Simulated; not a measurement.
# BSiSe: results and run times by method

BSiSe (SMILES [Si]=B[Se]) has 3 atoms, and is taken here as neutral and with spin multiplicity 2. A run at the CCSD(T)/def2-TZVP level (116 basis functions) finished in 63 s, on 1 thread of an Arm Neoverse V1. Every run below took under five minutes.

Neighbour distances: B–Se 1.76 Å, B–Si 1.97 Å. Single points, run with an electronic-structure code. Settings: unrestricted. Hardware for each run: 1 thread of an Arm Neoverse V1.

| Method | Basis | Energy (hartree) | Correlation energy (hartree) | Dipole (D) | Wall time | Notes |
| --- | --- | --- | --- | --- | --- | --- |
| PBE0 | def2-TZVPD (137 functions) | −2715.39319 | – | 1.38 | 17 s | also forces |
| CCSD(T) | def2-TZVP (116 functions) | −2713.88533 | −0.46999 | – | 63 s | 15 frozen orbitals |

No ratio is drawn from the two times, since the runs differ in settings. ⟨S²⟩ of the unrestricted determinant reaches 0.96, against 0.75 for a pure spin state.

Another geometry was used too. Neighbour distances: B–Se 1.76 Å, B–Si 1.89 Å. Single point, computed with an electronic-structure code. Settings: def2-SVP (64 functions); unrestricted; no search from other starts. r²SCAN-D4 took 4.2 s on 1 thread of an Arm Neoverse V1. Result: energy −2715.36621 hartree.

The CCSD(T)/def2-TZVP run was launched with `dft run input.yaml --threads 1 --pin off --max-ram 2610MiB --events-out events.jsonl --progress --plain --runs-dir runs`.

Times are wall-clock times, each measured once on a shared host, where other jobs can slow it. The program was a development build of December 2026, and later builds may differ in speed. Unless noted, its times include a search for a lower state from other starts. Results belong to these settings; their convergence is not shown here.
